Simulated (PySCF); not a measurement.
# Timings for C7H11N3: mPW1PW91 and PBE0

C7H11N3 (SMILES Cc1cnncc1N(C)C) has 21 atoms, and is taken here as neutral and with spin multiplicity 1. An NMR calculation at the PBE0/pcSseg-1 level (225 basis functions) took 36 s in PySCF, on 1 thread of an Arm Neoverse V2.

Neighbour distances: N–N 1.31 Å, C–N 1.32 to 1.45 Å, C–C 1.40 to 1.50 Å, C–H 1.09 to 1.11 Å. NMR calculations, computed with PySCF 2.14.0 (with in-house routines). Settings: pcSseg-1 (225 functions); density fitting. Each run used 1 thread of an Arm Neoverse V2.
- PBE0 (continuum solvent, chloroform; also field gradients): 36 s; mean C shielding 86.1 ppm, mean H shielding 27.51 ppm, HOMO–LUMO gap 5.31 eV
- mPW1PW91: 34 s; mean C shielding 86.3 ppm, mean H shielding 27.67 ppm, HOMO–LUMO gap 5.38 eV

No ratio is drawn from the two times, since the runs differ in settings.

Each time is the wall time of a single run on a host shared with other jobs, which makes it rough. Results belong to these settings; their convergence is not shown here.
